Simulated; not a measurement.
# C5H8NOS: results and run times by method

C5H8NOS (SMILES Cc1occ[n+]1CS) has 16 atoms, and is taken here with a charge of +1 and with spin multiplicity 1. A run at the CCSD(T)/def2-SVP level (156 basis functions) finished in 50 s, on 4 threads of an Arm Neoverse V1. Every run below took under a minute.

Neighbour distances include: C–S 1.82 Å, C–O 1.33 to 1.37 Å, C–N 1.34 to 1.48 Å, C–C 1.36 to 1.47 Å. Single points, computed with an electronic-structure code. Hardware for each run: 4 threads of an Arm Neoverse V1.

| Method | Basis | Energy (hartree) | Correlation energy (hartree) | Wall time | Notes |
| --- | --- | --- | --- | --- | --- |
| MP2 | def2-TZVPP (371 functions) | −722.14274 | −1.41067 | 13 s | 12 frozen orbitals |
| CCSD(T) | def2-SVP (156 functions) | −721.47838 | −1.24884 | 50 s | 12 frozen orbitals |

No ratio is drawn from the two times, since the runs differ in settings.

Another geometry was used too. Neighbour distances include: C–S 1.84 Å, C–O 1.31 to 1.35 Å, C–N 1.34 to 1.44 Å, C–C 1.35 to 1.47 Å. Single point, computed with an electronic-structure code. Settings: def2-SVP (156 functions); no search from other starts. r²SCAN-D4 took 2.6 s on 4 threads of an Arm Neoverse V1. Result: energy −722.68578 hartree.

The CCSD(T)/def2-SVP run was launched with `dft run input.yaml --threads 4 --pin off --max-ram 7830MiB --events-out events.jsonl --progress --plain --runs-dir runs`.

Each time is the wall time of a single run on a host shared with other jobs, which makes it rough. The program was a development build of December 2026, and later builds may differ in speed. Unless noted, its times include a search for a lower state from other starts. The results hold for the settings shown, and need not be converged.
